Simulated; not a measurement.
# Lu3ScP4 at 2 levels of theory: results, times and hardware

The system is a crystal of composition Lu3ScP4. A run at the r²SCAN level (8 atoms, 6×6×6 k mesh) took 22 s, on 2 threads of an Arm Neoverse V1. Every run below took under a minute.

Cell: 8 atoms, space group Pm-3m, edges of 5.465 Å, angles of 90°, 20.40 Å³ per atom. Single points with forces, stress and bands on a path, run with an electronic-structure code. Settings: a 6×6×6 k mesh; no spin polarisation. Hardware for each run: 2 threads of an Arm Neoverse V1.

| Method | Basis | Gap (eV) | Pressure (GPa) | Wall time |
| --- | --- | --- | --- | --- |
| PBE | PAW, 420 eV | none | 0.5 | 11 s |
| r²SCAN | PAW, 500 eV | none | 0.2 | 22 s |

No cost ratio is given, since the runs differ in settings.

The r²SCAN run was launched with `dft run input.yaml --threads 2 --pin off --max-ram 3686MiB --backend cpu --events-out ev --progress --plain --runs-dir out`.

Times are wall-clock times, each measured once on a shared host, where other jobs can slow it. The times of the program are those of a development build of December 2026. Results belong to these settings; their convergence is not shown here.
